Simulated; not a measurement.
# How long does CCSD(T) take for C4H8K?

C4H8K has 13 atoms, and is taken here with a charge of +1 and with spin multiplicity 1. A run at the CCSD(T)/def2-SVP level (120 basis functions) needed 17 s, on 2 threads of an Arm Neoverse V1.

Neighbour distances: K–C 3.01 to 3.29 Å, C–C 1.34 to 1.50 Å, C–H 1.09 to 1.10 Å. Single points, run with an electronic-structure code. Hardware for each run: 2 threads of an Arm Neoverse V1.
- PBE0 (def2-TZVPD, 256 functions; also forces): 12 s; energy −756.67857 hartree, HOMO–LUMO gap 6.37 eV
- MP2 (def2-TZVPP, 269 functions; 9 frozen orbitals): 7.5 s; energy −756.03209 hartree, correlation energy −0.83879 hartree
- CCSD(T) (def2-SVP, 120 functions; 9 frozen orbitals): 17 s; energy −755.63221 hartree, correlation energy −0.68435 hartree

No ratio to PBE0/def2-TZVPD is drawn for MP2/def2-TZVPP or CCSD(T)/def2-SVP, since the runs differ in settings.

Another geometry was used too. Neighbour distances: K–C 2.88 to 3.30 Å, C–C 1.34 to 1.49 Å, C–H 1.08 to 1.09 Å. Single point, run with an electronic-structure code. Settings: def2-SVP (120 functions); no search from other starts. r²SCAN-D4 took 3.3 s on 2 threads of an Arm Neoverse V1. Result: energy −756.66181 hartree.

The CCSD(T)/def2-SVP run was launched with `dft run input.yaml --threads 2 --pin off --max-ram 4350MiB --events-out events.jsonl --progress --plain --runs-dir runs`.

Each time is the wall time of a single run on a host shared with other jobs, which makes it rough. The times of the program are those of a development build of December 2026. Unless noted, its times include a search for a lower state from other starts. Results belong to these settings; their convergence is not shown here.
